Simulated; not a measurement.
The cost of calculations on HgCdS2

The system is a crystal of composition HgCdS2. A run at the r²SCAN level (8 atoms, 6×6×6 k mesh) finished in 49 s, on 2 threads of an Arm Neoverse V1. Every run below took under a minute.

Cell: 8 atoms, space group I-42d, edges of 7.236 Å, angles of 131.9°, 131.9° and 70.4°, 25.72 Å³ per atom. Single points with forces, stress and bands on a path, computed with an electronic-structure code. Settings: a 6×6×6 k mesh; no spin polarisation. Each one ran with 2 threads of an Arm Neoverse V1.

Method  Basis        Gap (eV)  Pressure (GPa)  Largest force (eV/Å)  Wall time
PBE     PAW, 420 eV  0.29      1.5             0.014                 20 s
r²SCAN  PAW, 500 eV  0.64      0.0             0.001                 49 s

No cost ratio is given, since the runs differ in settings.

The r²SCAN run was launched with:
    dft run input.yaml --threads 2 --pin off --max-ram 3686MiB --backend cpu --events-out ev --progress --plain --runs-dir out

Times are wall-clock times, each measured once on a host shared with other jobs, which makes it rough. The times of the program are those of a development build of December 2026. Gaps are read on the k mesh, which can miss the band edges. The results hold for the settings shown, and need not be converged.
